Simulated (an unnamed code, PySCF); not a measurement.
The cost of calculations on AlHSCl

AlHSCl (SMILES [SH][Al][Cl]) has 4 atoms, and is taken here as neutral and with spin multiplicity 4, which need not be its ground state. A run at the full CI/STO-3G level (28 basis functions) needed 4.2 s in the unnamed code, on 1 thread of an Arm Neoverse V1.

Neighbour distances: Al–Cl 2.11 Å, Al–S 2.19 Å, S–H 1.34 Å. Single points, run with the unnamed code. Settings: STO-3G (28 functions); unrestricted. Hardware for each run: 1 thread of an Arm Neoverse V1.

Method    Energy (hartree)  Correlation energy (hartree)  Wall time  Notes
PBE       −1088.35648       –                             5.4 s
revPBE    −1088.67973       –                             4.8 s
r²SCAN    −1088.85188       –                             14 s
HF        −1087.23121       –                             0.34 s
B3LYP     −1088.88927       –                             4.5 s
HSE06     −1088.50314       –                             4.5 s
PBE0      −1088.52318       –                             3.3 s
B2PLYP    −1088.44193       –                             4.2 s      15 frozen orbitals
MP2       −1087.25688       −0.02567                      0.36 s     15 frozen orbitals
RPA@PBE   −1087.31315       −0.13739                      6.6 s      15 frozen orbitals
CCSD(T)   −1087.26900       −0.03779                      0.54 s     15 frozen orbitals
CCSDT     −1087.26909       −0.03789                      1.4 s      15 frozen orbitals
CCSDT(Q)  −1087.26909       −0.03788                      1.8 s      15 frozen orbitals
CCSDTQ    −1087.26909       −0.03788                      79 s       15 frozen orbitals
full CI   −1087.26905       –                             4.2 s      15 frozen orbitals

No ratio to PBE is drawn for the higher levels, because of different settings or searches for a lower state.

The geometry is the same as above. Single points, run with PySCF 2.14.0. Settings: STO-3G (28 functions); unrestricted. Each run used 1 thread of an Arm Neoverse V2.

Method   Energy (hartree)  Correlation energy (hartree)  Dipole (D)  Notes
SVWN5    −1084.87786       –                             4.76
r²SCAN   −1088.85186       –                             5.42
PBE0     −1088.52318       –                             6.40
B2PLYP   −1088.44193       –                             –           15 frozen orbitals
MP2      −1087.25688       −0.02567                      –           15 frozen orbitals
CISD     −1087.26811       −0.03691                      –           15 frozen orbitals
CCSD(T)  −1087.26900       −0.03779                      –           15 frozen orbitals
CCSDT    −1087.26909       −0.03789                      –           15 frozen orbitals

The full CI run was launched with:
    dft run molecule.yaml --threads 1 --pin off --max-ram 2610MiB --events-out events.jsonl --progress --plain --runs-dir runs

Times are wall-clock times, each measured once on a host shared with other jobs, which makes it rough. The unnamed code was a development build of December 2026, and later builds may differ in speed. Unless noted, its times include a search for a lower state from other starts. Results belong to these settings; their convergence is not shown here.
